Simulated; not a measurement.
# AlBSiH2: results and run times by method

AlBSiH2 has 5 atoms, and is taken here as neutral and with spin multiplicity 1. A run at the r²SCAN-D4/def2-SVP level (60 basis functions) finished in 1.7 s, on 1 thread of an Arm Neoverse V1.

Neighbour distances: B–Si 1.81 Å, Al–B 2.08 Å, Si–H 1.47 Å, B–H 1.19 Å. Single points, computed with an electronic-structure code. Each one ran with 1 thread of an Arm Neoverse V1.
- r²SCAN-D4 (def2-SVP, 60 functions; no search from other starts): 1.7 s; energy −557.57031 hartree
- HF (STO-3G, 25 functions): 0.12 s; energy −549.90385 hartree

No ratio is drawn from the two times, since the runs differ in settings.

The r²SCAN-D4/def2-SVP run was launched with `dft run input.yaml --threads 1 --pin off --max-ram 2610MiB --events-out events.jsonl --progress --plain --runs-dir runs`.

Each time is the wall time of a single run on a host shared with other jobs, which makes it rough. The program was a development build of December 2026, and later builds may differ in speed. Unless noted, its times include a search for a lower state from other starts. The results hold for the settings shown, and need not be converged.
